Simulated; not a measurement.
Timings for Ga2BiAs: PBE, HSE06 and more

The system is a crystal of composition Ga2BiAs. A run at the HSE06 level (8 atoms, 4×4×4 k mesh) needed 3.0 min, on one NVIDIA H100 GPU and 2 threads of an AMD EPYC 7R13 (Zen 3). Every run below took under five minutes.

Cell: 8 atoms, space group I-42d, edges of 7.325 Å, angles of 131.5°, 131.5° and 71°, 26.99 Å³ per atom. Single points with forces, stress and bands on a path, run with an electronic-structure code. Settings: no spin polarisation.

Method  Basis        k mesh  Gap (eV)  Pressure (GPa)  Largest force (eV/Å)  Wall time  Hardware                                            Notes
PBE     PAW, 420 eV  6×6×6   0.10      2.2             0.015                 40 s       2 threads, AMD EPYC 7R13 (Zen 3)
r²SCAN  PAW, 500 eV  6×6×6   0.11      0.0             0.001                 37 s       2 threads, AMD EPYC 7R13 (Zen 3)
HSE06   PAW, 420 eV  4×4×4   0.13      0.3             0.051                 3.0 min    1 × NVIDIA H100 + 2 threads, AMD EPYC 7R13 (Zen 3)  also fields on a grid

No ratio to PBE is drawn for r²SCAN or HSE06, since the runs differ in hardware or settings.

Starting cell: 8 atoms, space group I-42d, edges of 7.428 Å, angles of 131.5°, 131.5° and 71.1°, 28.18 Å³ per atom. Relaxation of cell and atoms, computed with an electronic-structure code. Further output: fields on a grid. Settings: plane waves to 500 eV with PAW; a 6×6×6 k mesh; no spin polarisation. r²SCAN took 2.4 min on 2 threads of an AMD EPYC 7R13 (Zen 3). Result: relaxed volume 26.99 Å³/atom, gap 0.11 eV.

The r²SCAN (relaxation) run was launched with:
    dft run input.yaml --threads 2 --pin off --max-ram 29491MiB --backend cpu --events-out ev --progress --plain --runs-dir out

Each time is the wall time of a single run on a shared host, where other jobs can slow it. Other jobs may have used the GPU too. The times of the program are those of a development build of December 2026. Gaps are read on the k mesh, which can miss the band edges. Results belong to these settings; their convergence is not shown here.
